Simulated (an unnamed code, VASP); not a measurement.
# The cost of calculations on Be2TeSe4

The system is a crystal of composition Be2TeSe4. A relaxation of cell and atoms at the r²SCAN+rVV10 level (7 atoms, 6×6×6 k mesh) took 2.0 min in the unnamed code, on 4 threads of an Arm Neoverse V1.

Starting cell: 7 atoms, space group I-42m, edges of 6.572 Å, angles of 132.9°, 132.9° and 68.8°, 21.35 Å³ per atom. Relaxation of cell and atoms, run with the unnamed code. Settings: plane waves to 500 eV with PAW; a 6×6×6 k mesh; no spin polarisation. r²SCAN+rVV10 took 2.0 min on 4 threads of an Arm Neoverse V1. Result: relaxed volume 22.22 Å³/atom, no gap.

The cell is the same as at the start above. Single point with forces and stress, computed with VASP 6.6.1. Settings: plane waves to 600 eV with PAW (Be, Se, Te); a 6×6×6 k mesh; no spin polarisation; PBEsol. Result: no gap, pressure 0.2 GPa, largest force 0.020 eV/Å.

The r²SCAN+rVV10 run was launched with `dft run input.yaml --threads 4 --pin off --max-ram 4608MiB --backend cpu --events-out ev --progress --plain --runs-dir out`.

Each time is the wall time of a single run on a shared host, where other jobs can slow it. The unnamed code was a development build of December 2026, and later builds may differ in speed. Results belong to these settings; their convergence is not shown here.
